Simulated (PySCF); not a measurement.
How long does mPW1PW91 take for C2H13F3O6Si5?

C2H13F3O6Si5 (SMILES C[Si](O)(F)O[Si](C)(F)O[SiH2]O[SiH2]O[SiH](O)F) has 29 atoms, and is taken here as neutral and with spin multiplicity 1. An NMR calculation at the mPW1PW91/6-31G* level (270 basis functions) needed 2.2 min in PySCF, on 1 thread of an Arm Neoverse V2.

Neighbour distances include: Si–F 1.59 to 1.60 Å, Si–O 1.59 to 1.66 Å, Si–C 1.90 to 1.91 Å, Si–H 1.43 to 1.45 Å. NMR calculation, computed with PySCF 2.14.0 (with in-house routines). Settings: 6-31G* (270 functions); density fitting. mPW1PW91 took 2.2 min on 1 thread of an Arm Neoverse V2. Result: mean C shielding 195.2 ppm, mean H shielding 29.66 ppm, HOMO–LUMO gap 9.44 eV.

Another geometry was used too. Neighbour distances include: Si–F 1.61 to 1.62 Å, Si–O 1.59 to 1.64 Å, Si–C 1.88 Å, Si–H 1.44 to 1.46 Å. NMR calculation, computed with PySCF 2.14.0 (with in-house routines). Settings: 6-31G* (270 functions); density fitting. KT3 took 2.6 min on 1 thread of an Arm Neoverse V2. Result: mean C shielding 195.4 ppm, mean H shielding 29.75 ppm, HOMO–LUMO gap 7.29 eV.

Each time is the wall time of a single run on a shared host, where other jobs can slow it. The results hold for the settings shown, and need not be converged.
